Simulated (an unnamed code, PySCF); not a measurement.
# C3H8F2SSi2: results and run times by method

C3H8F2SSi2 (SMILES F[SiH2]S[SiH](F)C1CC1) has 16 atoms, and is taken here as neutral and with spin multiplicity 1. A run at the CCSD(T)/def2-SVP level (164 basis functions) finished in 60 s in the unnamed code, on 4 threads of an Arm Neoverse V1.

Neighbour distances include: Si–S 2.14 to 2.16 Å, Si–F 1.63 to 1.64 Å, Si–C 1.85 Å, C–C 1.50 to 1.52 Å. Single points, computed with the unnamed code. Each one ran with 4 threads of an Arm Neoverse V1.
- MP2 (def2-TZVPP, 393 functions; 20 frozen orbitals): 14 s; energy −1294.29226 hartree, correlation energy −1.41607 hartree
- CCSD(T) (def2-SVP, 164 functions; 20 frozen orbitals): 60 s; energy −1293.34182 hartree, correlation energy −1.20295 hartree

No ratio is drawn from the two times, since the runs differ in settings.

Another geometry was used too. Neighbour distances include: Si–S 2.13 to 2.15 Å, Si–F 1.61 to 1.62 Å, Si–C 1.87 Å, C–C 1.49 to 1.51 Å. NMR calculation with field gradients and fields on a grid, run with PySCF 2.14.0 (with in-house routines). Settings: pcSseg-1 (197 functions); density fitting; PBE0. Result: mean C shielding 182.8 ppm, mean H shielding 29.21 ppm, HOMO–LUMO gap 7.49 eV.

Neighbour distances include: Si–S 2.13 to 2.15 Å, Si–F 1.61 to 1.62 Å, Si–C 1.87 Å, C–C 1.49 to 1.51 Å. Single point, computed with the unnamed code. Settings: def2-SVP (164 functions); no search from other starts. r²SCAN-D4 took 2.8 s on 4 threads of an Arm Neoverse V1. Result: energy −1295.36241 hartree.

The CCSD(T)/def2-SVP run was launched with `dft run input.yaml --threads 4 --pin off --max-ram 7830MiB --events-out events.jsonl --progress --plain --runs-dir runs`.

Times are wall-clock times, each measured once on a shared host, where other jobs can slow it. The times of the unnamed code are those of a development build of December 2026. Unless noted, its times include a search for a lower state from other starts. The results hold for the settings shown, and need not be converged.
